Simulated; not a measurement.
# C6H9B: results and run times by method

C6H9B (SMILES BC12CC=CC1C2) has 16 atoms, and is taken here as neutral and with spin multiplicity 1. A run at the r²SCAN-D4/def2-SVP level (143 basis functions) finished in 1.6 s, on 4 threads of an Arm Neoverse V2. Every run below took under ten seconds.

Neighbour distances: C–C 1.33 to 1.55 Å, B–C 1.53 Å, C–H 1.08 to 1.09 Å, B–H 1.17 Å. Single points, computed with an electronic-structure code. Each run used 4 threads of an Arm Neoverse V2.

| Method | Basis | Energy (hartree) | Wall time | Notes |
| --- | --- | --- | --- | --- |
| r²SCAN-D4 | def2-SVP (143 functions) | −258.48330 | 1.6 s | no search from other starts |
| HF | STO-3G (44 functions) | −253.98559 | 0.14 s |  |

No ratio is drawn from the two times, since the runs differ in settings.

The r²SCAN-D4/def2-SVP run was launched with `dft run input.yaml --threads 4 --pin off --max-ram 7830MiB --events-out events.jsonl --progress --plain --runs-dir runs`.

Times are wall-clock times, each measured once on a host shared with other jobs, which makes it rough. The times of the program are those of a development build of December 2026. Unless noted, its times include a search for a lower state from other starts. The results hold for the settings shown, and need not be converged.
